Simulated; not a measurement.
# The cost of calculations on Ga4P4H14

Ga4P4H14 has 22 atoms, and is taken here as neutral and with spin multiplicity 3, which need not be its ground state. A run at the PBE0-D4/def2-TZVP level (424 basis functions) finished in 9.5 s, on one NVIDIA H100 GPU and 2 threads of an AMD EPYC 7R13 (Zen 3). Every run below took under ten seconds.

Neighbour distances: Ga–P 2.39 to 2.48 Å, Ga–H 1.57 to 1.58 Å, P–H 1.43 Å. Single points, run with an electronic-structure code. Settings: def2-TZVP (424 functions); unrestricted; no search from other starts; density fitting. Hardware for each run: one NVIDIA H100 GPU and 2 threads of an AMD EPYC 7R13 (Zen 3).
- PBE-D4 (started from an earlier run): 8.0 s; energy −9071.43687 hartree
- PBE0-D4: 9.5 s; energy −9071.70835 hartree

No cost ratio is given, since the runs differ in settings.

The PBE0-D4 run was launched with `dft run in.yaml --threads 2 --pin off --events-out ev --progress --plain --max-ram 22528MiB --backend cuda --devices 0, --max-vram 18GiB`.

Each time is the wall time of a single run on a shared host, where other jobs can slow it. Other jobs may have used the GPU too. The program was a development build of December 2026, and later builds may differ in speed. Results belong to these settings; their convergence is not shown here.
